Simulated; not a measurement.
# What PBE and CCSD(T) cost for SiOF2

SiOF2 has 4 atoms, and is taken here as neutral and with spin multiplicity 1. A run at the CCSD(T)/def2-TZVPP level (135 basis functions) took 12 s, on 4 threads of an Intel Xeon at 2.5 GHz. Every run below took under a minute.

Neighbour distances: Si–F 1.56 Å, Si–O 1.50 Å. The geometry need not be a minimum. Single points, computed with an electronic-structure code. Hardware for each run: 4 threads of an Intel Xeon at 2.5 GHz.

| Method | Basis | Energy (hartree) | Correlation energy (hartree) | HOMO–LUMO gap (eV) | Wall time | Notes |
| --- | --- | --- | --- | --- | --- | --- |
| LDA | def2-TZVPP (135 functions) | −561.72568 | – | – | 0.81 s |  |
| PBE-D4 | def2-TZVPP (135 functions) | −564.25923 | – | – | 1.2 s |  |
| B97M-V | def2-TZVPP (135 functions) | −564.49914 | – | – | 3.2 s |  |
| r²SCAN-D4 | def2-TZVPP (135 functions) | −564.52879 | – | – | 2.1 s |  |
| B3LYP-D4 | def2-TZVPP (135 functions) | −564.68997 | – | – | 1.6 s |  |
| PBE0-D4 | def2-TZVPP (135 functions) | −564.27520 | – | 7.34 | 1.4 s |  |
| ωB97M-V | def2-TZVPP (135 functions) | −564.59118 | – | – | 3.7 s |  |
| PBE-QIDH | def2-TZVPP (135 functions) | −564.15964 | – | – | 2.8 s | 8 frozen orbitals |
| MP2 | def2-QZVPP (241 functions) | −563.88020 | −0.91803 | – | 6.5 s | 8 frozen orbitals |
| RPA@PBE | def2-TZVPP (135 functions) | −564.13253 | −1.25129 | – | 2.5 s | 8 frozen orbitals |
| CCSD(T) | def2-TZVPP (135 functions) | −563.80477 | −0.86556 | – | 12 s | 8 frozen orbitals |

With matching settings and hardware, PBE-QIDH/def2-TZVPP took about 2.4 times as long as PBE-D4/def2-TZVPP, RPA@PBE/def2-TZVPP about 2.2 times and CCSD(T)/def2-TZVPP about 10 times. No ratio to PBE-D4/def2-TZVPP is drawn for MP2/def2-QZVPP, since the runs differ in settings.

The CCSD(T)/def2-TZVPP run was launched with `dft run in.yaml --threads 4 --pin off --events-out ev --progress --plain --max-ram 9574MiB`.

Each time is the wall time of a single run on a host shared with other jobs, which makes it rough. The times of the program are those of a development build of December 2026. Unless noted, its times include a search for a lower state from other starts. The results hold for the settings shown, and need not be converged.
